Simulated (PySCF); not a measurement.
# The cost of calculations on EuH6O3

EuH6O3 has 10 atoms, and is taken here with a charge of +3 and with spin multiplicity 1. A run at the CAM-B3LYP level (105 basis functions) finished in 7.0 s in PySCF, on 2 threads of an Arm Neoverse V1, building on an earlier run.

Neighbour distances: Eu–O 2.30 Å, O–H 1.00 Å. Single points with forces, run with PySCF 2.14.0. Settings: Eu lcecp-1-SVP with ECP52, O def2-SVP, H def2-SVP (105 functions); density fitting; 6 f electrons in the core, outside the multiplicity; started from an earlier run. Each one ran with 2 threads of an Arm Neoverse V1.
- BP86: 5.7 s; energy −263.41262 hartree, HOMO–LUMO gap 5.69 eV
- M06-L: 8.7 s; energy −263.33992 hartree, HOMO–LUMO gap 6.59 eV
- r²SCAN: 8.5 s; energy −263.25467 hartree, HOMO–LUMO gap 6.42 eV
- CAM-B3LYP: 7.0 s; energy −263.24465 hartree, HOMO–LUMO gap 10.58 eV

No ratio to BP86 is drawn for M06-L, r²SCAN or CAM-B3LYP, because of a start from an earlier run.

The CAM-B3LYP run was launched with `OMP_NUM_THREADS=2 python run.py`.

Each time is the wall time of a single run on a shared host, where other jobs can slow it. Results belong to these settings; their convergence is not shown here.
